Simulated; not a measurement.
# How long does HSE06 take for MnF2?

The system is a crystal of composition MnF2. A run at the HSE06 level (3 atoms, 6×6×4 k mesh) took 55 s, on 2 threads of an Arm Neoverse V1, building on an earlier run. Every run below took under a minute.

Cell: 3 atoms, space group P-3m1, edges of 3.374, 3.374 and 4.958 Å, angles of 90°, 90° and 120°, 16.29 Å³ per atom. Single points with forces, stress and populations, computed with an electronic-structure code. Settings: plane waves to 420 eV with PAW. Each one ran with 2 threads of an Arm Neoverse V1.

| Method | k mesh | Gap (eV) | Pressure (GPa) | Largest force (eV/Å) | Net moment (μB) | Wall time | Notes |
| --- | --- | --- | --- | --- | --- | --- | --- |
| PBE+U | 8×8×6 | none | −12.3 | 1.033 | – | 4.7 s | U = 3.9 eV on Mn; no spin polarisation |
| HSE06 | 6×6×4 | 4.41 | −3.3 | 0.342 | 5.00 | 55 s | spin-polarised; started from an earlier run; also fields on a grid |

No ratio is drawn from the two times, since the runs differ in settings.

The HSE06 run was launched with `dft run input.yaml --threads 2 --pin off --max-ram 2662MiB --backend cpu --events-out ev --progress --plain --runs-dir out`.

Each time is the wall time of a single run on a shared host, where other jobs can slow it. The program was a development build of December 2026, and later builds may differ in speed. With spin, its times can include a search for a lower state. Gaps are read on the k mesh, which can miss the band edges. The results hold for the settings shown, and need not be converged.
